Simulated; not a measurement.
What PBE and r²SCAN cost for Li4HfO4

The system is a crystal of composition Li4HfO4. A run at the r²SCAN level (18 atoms, 4×4×4 k mesh) finished in 20 s, on 4 threads of an Arm Neoverse N1. Every run below took under a minute.

Cell: 18 atoms, space group Cmcm, edges of 5.571, 5.571 and 6.396 Å, angles of 90°, 90° and 84.5°, 10.98 Å³ per atom. Single point with forces, stress and populations, run with an electronic-structure code. Settings: plane waves to 420 eV with PAW; a 4×4×4 k mesh; no spin polarisation. PBE took 14 s on 4 threads of an Arm Neoverse N1. Result: gap 4.28 eV, pressure −0.3 GPa, largest force 0.137 eV/Å.

Another cell: 18 atoms, space group Cmcm, edges of 5.422, 5.422 and 6.144 Å, angles of 90°, 90° and 82.6°, 9.95 Å³ per atom. Single point with forces and stress, run with an electronic-structure code. Settings: plane waves to 500 eV with PAW; a 4×4×4 k mesh; no spin polarisation. r²SCAN took 20 s on 4 threads of an Arm Neoverse N1. Result: gap 4.87 eV, pressure 0.9 GPa, largest force 2.584 eV/Å.

The forces show that the atoms are well away from equilibrium.

The r²SCAN run was launched with:
    dft run input.yaml --threads 4 --pin off --max-ram 7168MiB --backend cpu --events-out ev --progress --plain --runs-dir out

Times are wall-clock times, each measured once on a shared host, where other jobs can slow it. The times of the program are those of a development build of December 2026. Gaps are read on the k mesh, which can miss the band edges. The results hold for the settings shown, and need not be converged.
